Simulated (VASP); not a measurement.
# The cost of calculations on Ba2LaBiO6

The system is a periodic cell of composition Ba2LaBiO6. A run at the r²SCAN level (40 atoms, 3×3×3 k mesh) took 7.2 min in VASP, on one NVIDIA H100 GPU and 4 MPI ranks on an AMD EPYC 7R13 (Zen 3). Every run below took under ten minutes.

Cell: 40 atoms, space group Pn-3, edges of 8.934 Å, angles of 90°, 17.83 Å³ per atom. Single points with forces, stress and field gradients, run with VASP 6.6.1. Settings: a 3×3×3 k mesh; no spin polarisation. Each one ran with one NVIDIA H100 GPU and 4 MPI ranks on an AMD EPYC 7R13 (Zen 3).

| Method | Basis | Gap (eV) | Pressure (GPa) | Largest force (eV/Å) | Wall time |
| --- | --- | --- | --- | --- | --- |
| PBE | PAW (Ba_sv, Bi_d, La, O), 520 eV | 1.79 | −1.1 | 0.179 | 2.0 min |
| r²SCAN | PAW (Ba_sv, Bi_d, La, O), 580 eV | 2.18 | −3.8 | 0.498 | 7.2 min |

No cost ratio is given, since the runs differ in settings. The time of r²SCAN includes a first step with PBE, which took 2.1 min. A busy host probably lengthened the run of r²SCAN.

Each step of the r²SCAN run was launched with `mpirun -np 4 vasp_std > vasp.out`.

Each time is the wall time of a single run on a host shared with other jobs, which makes it rough. Other jobs may have used the GPU too. Gaps are read on the k mesh, which can miss the band edges. Results belong to these settings; their convergence is not shown here.
